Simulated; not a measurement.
Timings for ZrHCl3: PBE, PBE0 and more

ZrHCl3 has 5 atoms, and is taken here as neutral and with spin multiplicity 3, which need not be its ground state. A run at the PBE0-D4/def2-TZVP level (157 basis functions) finished in 13 s, on 4 threads of an Arm Neoverse V2.

Neighbour distances: Zr–Cl 2.33 Å, Zr–H 1.83 Å. Single points, run with an electronic-structure code. Settings: def2-TZVP (157 functions); unrestricted; no search from other starts; core potential. Hardware for each run: 4 threads of an Arm Neoverse V2.

Method     Energy (hartree)  Wall time  Notes
PBE-D4     −1427.82058       11 s       started from an earlier run
r²SCAN-D4  −1428.30576       17 s       started from an earlier run
PBE0-D4    −1427.90722       13 s

No ratio to PBE-D4 is drawn for r²SCAN-D4 or PBE0-D4, because of different settings or a start from an earlier run.

The PBE0-D4 run was launched with:
    dft run in.yaml --threads 4 --pin off --events-out ev --progress --plain --max-ram 3916MiB

Times are wall-clock times, each measured once on a shared host, where other jobs can slow it. The program was a development build of December 2026, and later builds may differ in speed. Results belong to these settings; their convergence is not shown here.
